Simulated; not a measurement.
# The cost of calculations on CH4AlBO

CH4AlBO (SMILES B=[CH][AlH][OH]) has 8 atoms, and is taken here as neutral and with spin multiplicity 1. A run at the r²SCAN-D4/def2-SVP level (80 basis functions) finished in 1.9 s, on 1 thread of an AMD EPYC 7R43 (Zen 3).

Neighbour distances include: Al–O 1.65 Å, Al–C 1.98 Å, B–C 1.37 Å, Al–H 1.53 Å. Single points, computed with an electronic-structure code. Each run used 1 thread of an AMD EPYC 7R43 (Zen 3).

| Method | Basis | Energy (hartree) | Wall time | Notes |
| --- | --- | --- | --- | --- |
| r²SCAN-D4 | def2-SVP (80 functions) | −382.71625 | 1.9 s | no search from other starts |
| HF | STO-3G (28 functions) | −376.88456 | 0.20 s |  |

No ratio is drawn from the two times, since the runs differ in settings.

The r²SCAN-D4/def2-SVP run was launched with `dft run input.yaml --threads 1 --pin off --max-ram 2610MiB --events-out events.jsonl --progress --plain --runs-dir runs`.

Each time is the wall time of a single run on a host shared with other jobs, which makes it rough. The program was a development build of December 2026, and later builds may differ in speed. Unless noted, its times include a search for a lower state from other starts. The results hold for the settings shown, and need not be converged.
